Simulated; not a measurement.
How long does RPA@PBE take for Nb2S?

Nb2S has 3 atoms, and is taken here with a charge of +1 and with spin multiplicity 2. A run at the RPA@PBE/def2-TZVP level (117 basis functions) finished in 3.0 s, on 4 threads of an Arm Neoverse V2, building on an earlier run. Every run below took under a minute.

Neighbour distances: Nb–Nb 2.19 Å, Nb–S 2.31 Å. Single points, run with an electronic-structure code. Settings: def2-TZVP (117 functions); unrestricted; no search from other starts; core potential; started from an earlier run. Hardware for each run: 4 threads of an Arm Neoverse V2.

Method        Energy (hartree)  Correlation energy (hartree)  Wall time  Notes
PBE-D4        −511.78727        –                             2.4 s      also forces
r²SCAN-D4     −511.91942        –                             5.0 s
BHLYP-D4      −511.64634        –                             8.5 s
CAM-B3LYP-D4  −511.76940        –                             7.5 s
r²SCANh-D4    −511.87349        –                             12 s
PBE-QIDH      −511.43981        –                             16 s       5 frozen orbitals
MP2           −510.83473        −0.80477                      1.6 s      5 frozen orbitals
RPA@PBE       −511.24392        −1.32668                      3.0 s      5 frozen orbitals

No ratio to PBE-D4 is drawn for the higher levels, since the runs differ in settings. ⟨S²⟩ of the unrestricted determinant reaches 2.73, against 0.75 for a pure spin state.

The RPA@PBE run was launched with:
    dft run in.yaml --threads 4 --pin off --events-out ev --progress --plain --max-ram 3916MiB

Times are wall-clock times, each measured once on a shared host, where other jobs can slow it. The times of the program are those of a development build of December 2026. Results belong to these settings; their convergence is not shown here.
